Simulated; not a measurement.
# What PBE and HSE06 cost for Ga10PO18

The system is a supercell of composition Ga10PO18. A run at the HSE06 level (29 atoms, 1×1×1 shifted k mesh) took 41 s, on 8 threads of an AMD EPYC 9R45 (Zen 5), building on an earlier run. Every run below took under a minute.

Cell: 29 atoms, edges of 9.250, 5.877 and 6.416 Å, angles of 103.3°, 103.9° and 90°, 11.34 Å³ per atom. Single points with forces, run with an electronic-structure code. Settings: a 1×1×1 shifted k mesh; spin-polarised; total moment held. Each one ran with 8 threads of an AMD EPYC 9R45 (Zen 5).

| Method | Basis | Gap (eV) | Largest force (eV/Å) | Net moment (μB) | Wall time | Notes |
| --- | --- | --- | --- | --- | --- | --- |
| PBE | PAW (an earlier set), 550 eV | 0.25 | 0.043 | 1.00 | 3.4 s |  |
| r²SCAN | PAW (an earlier set), 500 eV | 0.30 | 0.478 | 1.00 | 5.3 s |  |
| HSE06 | PAW (an earlier set), 420 eV | 1.00 | 1.451 | 1.00 | 41 s | started from an earlier run; also populations, field gradients and analysis of states |

No ratio to PBE is drawn for r²SCAN or HSE06, since the runs differ in settings. At one k point in this cell, the results of HSE06 may be off.

The HSE06 run was launched with `dft run input.yaml --threads 8 --pin off --max-ram 18841MiB --backend cpu --events-out ev --progress --plain --runs-dir out`.

Each time is the wall time of a single run on a shared host, where other jobs can slow it. The times of the program are those of a development build of December 2026. With spin, its times can include a search for a lower state. Gaps lie between the cell's highest filled and lowest empty level on the k mesh. The 1×1×1 mesh is coarse, and a denser one would cost more. The results hold for the settings shown, and need not be converged.
